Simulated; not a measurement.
# Timings for AlN: PBE and HSE06

The system is a periodic cell of composition AlN. A run at the HSE06 level (48 atoms, 1×1×2 shifted k mesh) finished in 6.3 s, on one NVIDIA H100 GPU and 4 threads of an AMD EPYC 7R13 (Zen 3). Every run below took under ten seconds.

Cell: 48 atoms, space group P6_3mc, edges of 10.843, 10.843 and 5.018 Å, angles of 90°, 90° and 120°, 10.65 Å³ per atom. Single points with forces, computed with an electronic-structure code. Settings: plane waves to 420 eV with PAW; no spin polarisation. Hardware for each run: one NVIDIA H100 GPU and 4 threads of an AMD EPYC 7R13 (Zen 3).

| Method | k mesh | Gap (eV) | Largest force (eV/Å) | Wall time |
| --- | --- | --- | --- | --- |
| PBE | 2×2×4 shifted | 4.80 | 0.001 | 4.1 s |
| HSE06 | 1×1×2 shifted | 6.68 | 0.007 | 6.3 s |

No ratio is drawn from the two times, since the runs differ in settings.

Times are wall-clock times, each measured once on a shared host, where other jobs can slow it. Other jobs may have used the GPU too. The times of the program are those of a development build of December 2026. Gaps are read on the k mesh, which can miss the band edges. The results hold for the settings shown, and need not be converged.
